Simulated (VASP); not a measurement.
Be3Te2S at 2 levels of theory: results, times and hardware

The system is a crystal of composition Be3Te2S. A run at the r²SCAN level (12 atoms, 6×6×6 k mesh) needed 41 min in VASP, with 1 MPI rank on an Intel Xeon.

Cell: 12 atoms, space group Cc, edges of 6.614, 6.614 and 6.600 Å, angles of 99.5°, 99.5° and 120°, 19.67 Å³ per atom. Single points with forces and stress, computed with VASP 6.6.1. Settings: a 6×6×6 k mesh; no spin polarisation.

Method  Basis                    Gap (eV)  Pressure (GPa)  Largest force (eV/Å)  Wall time  Hardware                      Notes
PBE     PAW (Be, S, Te), 600 eV  2.01      0.1             0.013                 12 min     1 MPI rank, AMD EPYC (Zen 5)
r²SCAN  PAW (Be, S, Te), 660 eV  2.38      0.0             0.013                 41 min     1 MPI rank, Intel Xeon        also fields on a grid

No cost ratio is given, since the runs differ in hardware and settings. The time of r²SCAN includes a first step with PBE, which took 12 min.

Each step of the r²SCAN run was launched with:
    mpirun -np 1 vasp_std > vasp.out

Each time is the wall time of a single run on a host shared with other jobs, which makes it rough. Gaps are read on the k mesh, which can miss the band edges. Results belong to these settings; their convergence is not shown here.
